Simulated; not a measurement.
# CdO: results and run times by method

The system is a crystal of composition CdO. A run at the r²SCAN level (6 atoms, 12×12×6 k mesh) needed 5.1 min, on 1 thread of an Intel Xeon Platinum 8259CL (Cascade Lake). Every run below took under ten minutes.

Cell: 6 atoms, space group P6_222, edges of 3.472, 3.472 and 8.540 Å, angles of 90°, 90° and 120°, 14.86 Å³ per atom. Single points with forces, stress, bands on a path, DOS, Bader charges and populations, computed with an electronic-structure code. Settings: a 12×12×6 k mesh; no spin polarisation. Hardware for each run: 1 thread of an Intel Xeon Platinum 8259CL (Cascade Lake).
- PBE (plane waves to 420 eV with PAW): 3.6 min; no gap, pressure 0.0 GPa
- r²SCAN (plane waves to 500 eV with PAW; also fields on a grid): 5.1 min; no gap, pressure −4.4 GPa

No ratio is drawn from the two times, since the runs differ in settings.

The r²SCAN run was launched with `dft run input.yaml --threads 1 --pin off --max-ram 2560MiB --backend cpu --events-out ev --progress --plain --runs-dir out`.

Times are wall-clock times, each measured once on a host shared with other jobs, which makes it rough. The times of the program are those of a development build of December 2026. The results hold for the settings shown, and need not be converged.
